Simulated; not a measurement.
# The cost of calculations on C5H10O2

C5H10O2 has 17 atoms, and is taken here with a charge of +1 and with spin multiplicity 2. A run at the B3LYP/6-31G* level (125 basis functions) needed 47 s, on 1 thread of an Arm Neoverse V1. Every run below took under a minute.

Neighbour distances: C–O 1.40 to 1.43 Å, C–C 1.51 to 1.53 Å, O–H 0.96 Å, C–H 1.09 to 1.10 Å. Single points, computed with an electronic-structure code. Settings: unrestricted. Each run used 1 thread of an Arm Neoverse V1.

| Method | Basis | Energy (hartree) | Wall time |
| --- | --- | --- | --- |
| HF | 3-21G (83 functions) | −342.64036 | 7.2 s |
| B3LYP | 6-31G* (125 functions) | −346.64552 | 47 s |

No ratio is drawn from the two times, since the runs differ in settings.

The B3LYP/6-31G* run was launched with `dft run input.yaml --threads 1 --pin off --max-ram 3480MiB --events-out events.jsonl --progress --plain --runs-dir runs`.

Times are wall-clock times, each measured once on a host shared with other jobs, which makes it rough. The times of the program are those of a development build of December 2026. Unless noted, its times include a search for a lower state from other starts. Results belong to these settings; their convergence is not shown here.
